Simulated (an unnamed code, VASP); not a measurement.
# Al47O72 at 2 levels of theory: results, times and hardware

The system is a supercell of composition Al47O72 with a charge of +1 per cell. A run at the HSE06 level (119 atoms, 1×1×1 shifted k mesh) finished in 2.1 min in the unnamed code, on one NVIDIA H100 GPU and 4 threads of an AMD EPYC 7R13 (Zen 3).

Cell: 119 atoms, edges of 9.548, 9.548 and 13.014 Å, angles of 90°, 90° and 120°, 8.63 Å³ per atom. Single point with forces, populations and analysis of states, run with the unnamed code. Settings: plane waves to 420 eV with PAW; a 1×1×1 shifted k mesh; spin-polarised; symmetry off. HSE06 took 2.1 min on one NVIDIA H100 GPU and 4 threads of an AMD EPYC 7R13 (Zen 3). Result: gap 0.52 eV, largest force 1.259 eV/Å, net moment 4.00 μB.

At one k point in this cell, the results of HSE06 may be off. The forces show that the atoms are well away from equilibrium.

Cell: 119 atoms, edges of 9.548, 9.548 and 13.014 Å, angles of 90°, 90° and 120°, 8.63 Å³ per atom. Its atoms' positions may differ from those above. Single point with forces and stress, computed with VASP 6.6.1. Settings: plane waves to 520 eV with PAW (Al, O); a 1×1×1 shifted k mesh; no spin polarisation; symmetry off; PBEsol. Result: largest force 0.087 eV/Å.

The HSE06 run was launched with `dft run in.yaml --threads 4 --pin off --max-ram 61750MiB --runs-dir r --events-out ev --progress --plain --backend cuda --devices 0, --max-vram 37GiB`.

Each time is the wall time of a single run on a shared host, where other jobs can slow it. Other jobs may have used the GPU too. The unnamed code was a development build of December 2026, and later builds may differ in speed. With spin, its times can include a search for a lower state. Gaps lie between the cell's highest filled and lowest empty level on the k mesh. The 1×1×1 mesh is coarse, and a denser one would cost more. Results belong to these settings; their convergence is not shown here.
